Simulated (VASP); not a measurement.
# CsMg: results and run times by method

The system is a periodic cell of composition CsMg. A run at the r²SCAN level (2 atoms, 2×2×2 shifted k mesh) took 1.9 min in VASP, with 1 MPI rank on an AMD EPYC (Zen 3). Every run below took under five minutes.

Cell: 2 atoms, space group P1, edges of 6.413, 6.202 and 6.615 Å, angles of 58.3°, 59.9° and 60.8°, 92.24 Å³ per atom. Single points with forces and stress, run with VASP 6.6.1. Settings: a 2×2×2 shifted k mesh; no spin polarisation.

| Method | Basis | Gap (eV) | Pressure (GPa) | Largest force (eV/Å) | Wall time | Hardware | Notes |
| --- | --- | --- | --- | --- | --- | --- | --- |
| PBE | PAW (Cs_sv, Mg), 600 eV | none | 0.3 | 0.483 | 18 s | 1 MPI rank, AMD EPYC (Zen 5) | also fields on a grid |
| r²SCAN | PAW (Cs_sv, Mg), 660 eV | none | 0.4 | 0.518 | 1.9 min | 1 MPI rank, AMD EPYC (Zen 3) |  |

No ratio is drawn from the two times, since the runs differ in hardware and settings. The time of r²SCAN includes a first step with PBE, which took 27 s.

Each step of the r²SCAN run was launched with `mpirun -np 1 vasp_std > vasp.out`.

Each time is the wall time of a single run on a shared host, where other jobs can slow it. The 2×2×2 mesh is coarse, and a denser one would cost more. The results hold for the settings shown, and need not be converged.
